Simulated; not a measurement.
# The cost of calculations on KCuSe

The system is a crystal of composition KCuSe. A run at the HSE06 level (6 atoms, 6×6×2 k mesh) needed 74 s, on one NVIDIA H100 GPU and 2 threads of an AMD EPYC 7R13 (Zen 3). Every run below took under five minutes.

Cell: 6 atoms, space group P6_3/mmc, edges of 4.156, 4.156 and 9.647 Å, angles of 90°, 90° and 120°, 24.05 Å³ per atom. Single points with forces, stress and bands on a path, run with an electronic-structure code. Settings: no spin polarisation.

| Method | Basis | k mesh | Gap (eV) | Pressure (GPa) | Wall time | Hardware | Notes |
| --- | --- | --- | --- | --- | --- | --- | --- |
| PBE | PAW, 420 eV | 12×12×4 | 0.24 | 1.5 | 20 s | 2 threads, AMD EPYC 7R13 (Zen 3) | also fields on a grid |
| r²SCAN | PAW, 500 eV | 12×12×4 | 0.61 | 0.0 | 25 s | 2 threads, AMD EPYC 7R13 (Zen 3) |  |
| HSE06 | PAW, 420 eV | 6×6×2 | 1.35 | 1.2 | 74 s | 1 × NVIDIA H100 + 2 threads, AMD EPYC 7R13 (Zen 3) |  |
| PBE0 | PAW, 420 eV | 6×6×2 | 2.00 | 1.1 | 2.1 min | 1 × NVIDIA H100 + 2 threads, AMD EPYC 7R13 (Zen 3) | also fields on a grid |

No ratio to PBE is drawn for r²SCAN, HSE06 or PBE0, since the runs differ in hardware or settings.

Starting cell: 6 atoms, space group P6_3/mmc, edges of 4.197, 4.197 and 9.843 Å, angles of 90°, 90° and 120°, 25.03 Å³ per atom. Relaxations of cell and atoms, run with an electronic-structure code. Further output: fields on a grid. Settings: a 6×6×2 k mesh; no spin polarisation. Each one ran with 2 threads of an AMD EPYC 7R13 (Zen 3).

| Method | Basis | Relaxed volume (Å³/atom) | Gap (eV) | Wall time |
| --- | --- | --- | --- | --- |
| PBEsol | PAW, 420 eV | 23.53 | 0.21 | 16 s |
| r²SCAN | PAW, 500 eV | 24.05 | 0.61 | 27 s |

No ratio is drawn from the two times, since the runs differ in settings.

The r²SCAN (relaxation) run was launched with `dft run input.yaml --threads 2 --pin off --max-ram 29491MiB --backend cpu --events-out ev --progress --plain --runs-dir out`.

Times are wall-clock times, each measured once on a shared host, where other jobs can slow it. Other jobs may have used the GPU too. The program was a development build of December 2026, and later builds may differ in speed. Gaps are read on the k mesh, which can miss the band edges. Results belong to these settings; their convergence is not shown here.
